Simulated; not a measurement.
# Timings for InSi2H2SF: HF and r²SCAN

InSi2H2SF has 7 atoms, and is taken here as neutral and with spin multiplicity 1. A run at the r²SCAN-D4/def2-SVP level (104 basis functions) needed 1.1 s, on 2 threads of an Intel Xeon 6975P-C (Granite Rapids). Every run below took under ten seconds.

Neighbour distances include: In–S 2.89 Å, In–Si 2.81 to 3.10 Å, Si–S 2.10 to 2.39 Å, Si–F 1.71 Å. Single points, computed with an electronic-structure code. Hardware for each run: 2 threads of an Intel Xeon 6975P-C (Granite Rapids).
- r²SCAN-D4 (def2-SVP, 104 functions; no search from other starts; core potential): 1.1 s; energy −1268.00368 hartree, HOMO–LUMO gap 2.49 eV
- HF (STO-3G, 61 functions): 0.48 s; energy −6746.43771 hartree

No cost ratio is given, since the runs differ in settings.

The r²SCAN-D4/def2-SVP run was launched with `dft run input.yaml --threads 2 --pin off --max-ram 4350MiB --events-out events.jsonl --progress --plain --runs-dir runs`.

Each time is the wall time of a single run on a host shared with other jobs, which makes it rough. The times of the program are those of a development build of December 2026. Unless noted, its times include a search for a lower state from other starts. Results belong to these settings; their convergence is not shown here.
